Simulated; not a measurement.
# Timings for Si14H20: PBE, CCSD(T) and more

Si14H20 has 34 atoms, and is taken here as neutral and with spin multiplicity 1. A run at the CCSD(T)/def2-SVP level (352 basis functions) took 27 s, on one NVIDIA H100 GPU and 2 threads of an AMD EPYC 7R13 (Zen 3), building on an earlier run.

Neighbour distances: Si–Si 2.35 to 2.36 Å, Si–H 1.51 Å. Single points, computed with an electronic-structure code. Settings: no search from other starts. Each run used one NVIDIA H100 GPU and 2 threads of an AMD EPYC 7R13 (Zen 3).
- PBE-D4 (def2-SVP, 352 functions; started from an earlier run): 8.0 s; energy −4061.76948 hartree, HOMO–LUMO gap 4.42 eV
- r²SCAN-D4 (def2-TZVP, 638 functions; density fitting; started from an earlier run; also forces): 12 s; energy −4064.85570 hartree, HOMO–LUMO gap 4.61 eV
- HSE06-D3(BJ)-ATM (def2-mTZVP, 368 functions; density fitting; scalar-relativistic; also forces): 13 s; energy −4070.99795 hartree
- PBE0-D4 (def2-SVP, 352 functions; started from an earlier run): 7.0 s; energy −4062.18865 hartree, HOMO–LUMO gap 6.09 eV
- RPA@PBE (def2-SVP, 352 functions; 70 frozen orbitals; started from an earlier run): 11 s; energy −4057.94258 hartree, correlation energy −2.58599 hartree
- CCSD(T) (def2-SVP, 352 functions; 70 frozen orbitals; started from an earlier run): 27 s; energy −4057.15335 hartree, correlation energy −1.63537 hartree

No ratio to PBE-D4/def2-SVP is drawn for the higher levels, because of different settings or a start from an earlier run.

The CCSD(T)/def2-SVP run was launched with `dft run in.yaml --threads 2 --pin off --events-out ev --progress --plain --max-ram 32768MiB --backend cuda --devices 0, --max-vram 18GiB`.

Each time is the wall time of a single run on a host shared with other jobs, which makes it rough. Other jobs may have used the GPU too. The times of the program are those of a development build of December 2026. The results hold for the settings shown, and need not be converged.
